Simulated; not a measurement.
# The cost of calculations on C3H9NOSi

C3H9NOSi (SMILES C=N[SiH](C)OC) has 15 atoms, and is taken here as neutral and with spin multiplicity 1. A run at the r²SCAN-D4/def2-SVP level (133 basis functions) needed 1.5 s, on 4 threads of an Arm Neoverse V2. Every run below took under ten seconds.

Neighbour distances include: Si–O 1.63 Å, Si–N 1.73 Å, Si–C 1.90 Å, C–O 1.40 Å. Single points, computed with an electronic-structure code. Each one ran with 4 threads of an Arm Neoverse V2.

| Method | Basis | Energy (hartree) | Wall time | Notes |
| --- | --- | --- | --- | --- |
| r²SCAN-D4 | def2-SVP (133 functions) | −538.77973 | 1.5 s | no search from other starts |
| HF | STO-3G (43 functions) | −530.64733 | 0.14 s |  |

No ratio is drawn from the two times, since the runs differ in settings.

The r²SCAN-D4/def2-SVP run was launched with `dft run input.yaml --threads 4 --pin off --max-ram 7830MiB --events-out events.jsonl --progress --plain --runs-dir runs`.

Each time is the wall time of a single run on a host shared with other jobs, which makes it rough. The program was a development build of December 2026, and later builds may differ in speed. Unless noted, its times include a search for a lower state from other starts. The results hold for the settings shown, and need not be converged.
